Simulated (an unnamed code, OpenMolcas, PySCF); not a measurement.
# What PBE cost for CH6O2Si

CH6O2Si has 10 atoms, and is taken here with a charge of +1 and with spin multiplicity 2.

Neighbour distances include: Si–O 1.65 Å, Si–C 1.85 Å, Si–H 1.48 Å, O–H 0.96 Å. Single points, computed with the unnamed code. Settings: cc-pVDZ (90 functions); unrestricted. Each one ran with 1 thread of an Arm Neoverse V2.

| Method | Energy (hartree) | Correlation energy (hartree) | Wall time | Notes |
| --- | --- | --- | --- | --- |
| PBE | −481.00463 | – | 17 s |  |
| revPBE | −481.25249 | – | 17 s |  |
| r²SCAN | −481.24856 | – | 35 s |  |
| HF | −479.73998 | – | 18 s |  |
| B3LYP | −481.38469 | – | 23 s |  |
| HSE06 | −481.01543 | – | 27 s |  |
| PBE0 | −481.03045 | – | 25 s |  |
| PBE-QIDH | −480.85339 | – | 41 s | 8 frozen orbitals |
| MP2 | −480.31521 | −0.57524 | 16 s | 8 frozen orbitals |
| RPA@PBE | −480.69476 | −1.01736 | 35 s | 8 frozen orbitals |
| BCCD(T) | −480.40046 | −0.66048 | 5.2 min | 8 frozen orbitals |

No ratio to PBE is drawn for the higher levels, because of different settings or searches for a lower state. MP2 gives 87 % of the correlation energy of BCCD(T).

The geometry is the same as above. Single points, run with OpenMolcas 26.06. Settings: cc-pVDZ (90 functions). Hardware for each run: 1 thread of an Intel Xeon 6975P-C (Granite Rapids).

| Method | Energy (hartree) | Notes |
| --- | --- | --- |
| PBE | −481.00463 | unrestricted |
| r²SCAN | −481.24857 | unrestricted |
| HF | −479.73579 | unrestricted |
| PBE0 | −481.03045 | unrestricted |
| CCSD(T) | −480.40010 | 8 frozen orbitals; restricted open-shell |

The geometry is the same as above. Single points, computed with PySCF 2.14.0. Settings: cc-pVDZ (90 functions); unrestricted. Each one ran with 1 thread of an Arm Neoverse V1.

| Method | Energy (hartree) | Notes |
| --- | --- | --- |
| CAM-B3LYP | −481.28444 |  |
| B2PLYP | −481.05277 | 8 frozen orbitals |

The CCSD(T) run was launched with `pymolcas run.input > run.log`.

Each time is the wall time of a single run on a host shared with other jobs, which makes it rough. The unnamed code was a development build of December 2026, and later builds may differ in speed. Unless noted, its times include a search for a lower state from other starts. Results belong to these settings; their convergence is not shown here.
